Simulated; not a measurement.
# Timings for PrCo5: LDA, r²SCAN and more

The system is a crystal of composition PrCo5. A run at the r²SCAN level (6 atoms, 6×6×7 k mesh) finished in 8.8 min, on 4 threads of an Intel Xeon 6975P-C (Granite Rapids). Every run below took under ten minutes.

Cell: 6 atoms, space group P6/mmm, edges of 5.011, 5.011 and 3.982 Å, angles of 90°, 90° and 120°, 14.43 Å³ per atom. Single points with forces, stress and bands on a path, computed with an electronic-structure code. Settings: all-electron LAPW; a 6×6×7 k mesh; spin-polarised. Hardware for each run: 4 threads of an Intel Xeon 6975P-C (Granite Rapids).

| Method | Gap (eV) | Pressure (GPa) | Net moment (μB) | Wall time |
| --- | --- | --- | --- | --- |
| LDA | none | −17.8 | 4.95 | 71 s |
| PBEsol | none | −12.0 | 5.05 | 2.9 min |
| r²SCAN | none | −2.9 | 5.62 | 8.8 min |

No ratio to LDA is drawn for r²SCAN, because of possibly different states.

The r²SCAN run was launched with `dft run input.yaml --threads 4 --pin off --max-ram 14336MiB --backend cpu --events-out ev --progress --plain --runs-dir out`.

Each time is the wall time of a single run on a shared host, where other jobs can slow it. The times of the program are those of a development build of December 2026. With spin, its times can include a search for a lower state. Some runs may not have reached the lowest state. Results belong to these settings; their convergence is not shown here.
